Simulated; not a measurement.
# C8H14O3Ti at 2 levels of theory: results, times and hardware

C8H14O3Ti has 26 atoms, and is taken here with a charge of +1 and with spin multiplicity 2. A run at the HSE06/def2-SVP level (255 basis functions) finished in 49 s, on 11 threads of an AMD EPYC 7R13 (Zen 3). Every run below took under a minute.

Neighbour distances include: Ti–O 1.80 to 1.83 Å, Ti–C 2.38 to 2.85 Å, C–O 1.38 to 1.40 Å, C–C 1.41 Å. Single points, run with an electronic-structure code. Settings: unrestricted; density fitting.
- PBE (def2-TZVPP, 601 functions): 15 s on one NVIDIA H100 GPU and 11 threads of an AMD EPYC 7R13 (Zen 3); energy −1387.62048 hartree
- HSE06 (def2-SVP, 255 functions): 49 s on 11 threads of an AMD EPYC 7R13 (Zen 3); energy −1386.89362 hartree

No cost ratio is given, since the runs differ in hardware and settings.

The HSE06/def2-SVP run was launched with `dft run in.yaml --threads 11 --pin off --events-out ev --progress --plain --max-ram 174080MiB --backend cpu`.

Times are wall-clock times, each measured once on a host shared with other jobs, which makes it rough. The times of the program are those of a development build of December 2026. Unless noted, its times include a search for a lower state from other starts. The results hold for the settings shown, and need not be converged.
